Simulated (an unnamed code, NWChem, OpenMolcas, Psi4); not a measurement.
# SiN2H5: results and run times by method

SiN2H5 has 8 atoms, and is taken here with a charge of −1 and with spin multiplicity 1. A run at the CCSD(T)/def2-SVPD level (104 basis functions) finished in 26 s in the unnamed code, on 1 thread of an Arm Neoverse V2.

Neighbour distances: Si–N 1.71 to 1.72 Å, Si–H 1.50 Å, N–H 1.00 to 1.01 Å. Single points, computed with the unnamed code. Settings: def2-SVPD (104 functions). Each one ran with 1 thread of an Arm Neoverse V2.

| Method | Energy (hartree) | Correlation energy (hartree) | HOMO–LUMO gap (eV) | Wall time | Notes |
| --- | --- | --- | --- | --- | --- |
| BLYP | −401.78854 | – | 1.33 | 6.9 s |  |
| PBE | −401.54914 | – | 1.39 | 6.0 s |  |
| r²SCAN | −401.74144 | – | 1.96 | 12 s |  |
| HF | −400.54217 | – | 6.62 | 2.8 s |  |
| B3LYP | −401.86167 | – | 2.43 | 7.8 s |  |
| PBE0 | −401.58310 | – | 2.80 | 8.1 s |  |
| ωB97M-V | −401.76384 | – | 5.87 | 64 s |  |
| PBE-QIDH | −401.44962 | – | – | 9.0 s | 7 frozen orbitals |
| MP2 | −401.02990 | −0.48773 | – | 3.6 s | 7 frozen orbitals |
| RPA@PBE | −401.30987 | −0.79860 | – | 13 s | 7 frozen orbitals |
| CCSD(T) | −401.08205 | −0.53988 | – | 26 s | 7 frozen orbitals |

On like hardware and at like settings, ωB97M-V took about 5.5 times as long as r²SCAN, PBE-QIDH about 0.77 times and MP2 about 0.31 times. A ratio under one can come from fewer iterations or a quieter host. No ratio to r²SCAN is drawn for RPA@PBE or CCSD(T), because of different settings or searches for a lower state. The highest filled level lies above zero in at least one run, where the extra charge is then held only by the finite basis. MP2 gives 90 % of the correlation energy of CCSD(T).

The geometry is the same as above. Single points, run with Psi4 1.11. Settings: def2-SVPD (104 functions).

| Method | Energy (hartree) | Correlation energy (hartree) | HOMO–LUMO gap (eV) | Hardware | Notes |
| --- | --- | --- | --- | --- | --- |
| PBE | −401.54914 | – | 1.39 | 1 thread, Intel Xeon Platinum 8259CL (Cascade Lake) | also forces |
| r²SCAN | −401.74141 | – | 1.96 | 1 thread, Intel Xeon Platinum 8488C (Sapphire Rapids) | also forces |
| HF | −400.54217 | – | 6.62 | 1 thread, AMD EPYC 7R43 (Zen 3) | also forces |
| ωB97X | −401.79805 | – | 6.52 | 1 thread, AMD EPYC 7R43 (Zen 3) | also forces |
| DSD-PBEP86 | −401.32192 | – | – | 1 thread, Intel Xeon Platinum 8488C (Sapphire Rapids) | 7 frozen orbitals; density fitting for correlation |
| MP2 | −401.02990 | −0.48773 | – | 1 thread, AMD EPYC 7R43 (Zen 3) | 7 frozen orbitals |
| MP3 | −401.05758 | −0.51541 | – | 1 thread, Intel Xeon Platinum 8488C (Sapphire Rapids) | 7 frozen orbitals |
| CCSD | −401.06445 | −0.52228 | – | 1 thread, Intel Xeon 6975P-C (Granite Rapids) | 7 frozen orbitals |

The highest filled level lies above zero in at least one run, where the extra charge is then held only by the finite basis. MP2 gives 93 % of the correlation energy of CCSD.

The geometry is the same as above. Single points, computed with OpenMolcas 26.06. Settings: def2-SVPD (104 functions). Hardware for each run: 1 thread of an Arm Neoverse V2.

| Method | Energy (hartree) | Correlation energy (hartree) | HOMO–LUMO gap (eV) | Notes |
| --- | --- | --- | --- | --- |
| PBE | −401.54914 | – | 1.39 |  |
| r²SCAN | −401.74145 | – | 1.96 |  |
| HF | −400.54217 | – | 6.62 |  |
| B3LYP | −401.86167 | – | 2.43 |  |
| B2PLYP | −401.59698 | – | – | 7 frozen orbitals |
| MP2 | −401.02990 | −0.48773 | – | 7 frozen orbitals |
| CCSD(T) | −401.08205 | −0.53988 | – | 7 frozen orbitals; Cholesky decomposition |

The highest filled level lies above zero in at least one run, where the extra charge is then held only by the finite basis.

The geometry is the same as above. Single points, computed with NWChem 7.3.0. Settings: def2-SVPD (104 functions). Each one ran with 1 thread of an Intel Xeon 6975P-C (Granite Rapids).

| Method | Energy (hartree) | Correlation energy (hartree) | HOMO–LUMO gap (eV) | Notes |
| --- | --- | --- | --- | --- |
| HF | −400.54217 | – | 6.62 |  |
| B3LYP | −401.86167 | – | 2.43 |  |
| MP2 | −401.02990 | −0.48773 | – | 7 frozen orbitals |
| CCSD(T) | −401.08205 | −0.53988 | – | 7 frozen orbitals |

No ratio to HF is drawn for B3LYP, MP2 or CCSD(T), since the runs differ in settings. The highest filled level lies above zero in at least one run, where the extra charge is then held only by the finite basis. MP2 gives 90 % of the correlation energy of CCSD(T).

The CCSD(T) (unnamed code) run was launched with `dft run input.yaml --threads 1 --pin off --max-ram 3480MiB --events-out events.jsonl --progress --plain --runs-dir runs`.

Each time is the wall time of a single run on a shared host, where other jobs can slow it. The times of the unnamed code are those of a development build of December 2026. Unless noted, its times include a search for a lower state from other starts. The results hold for the settings shown, and need not be converged.
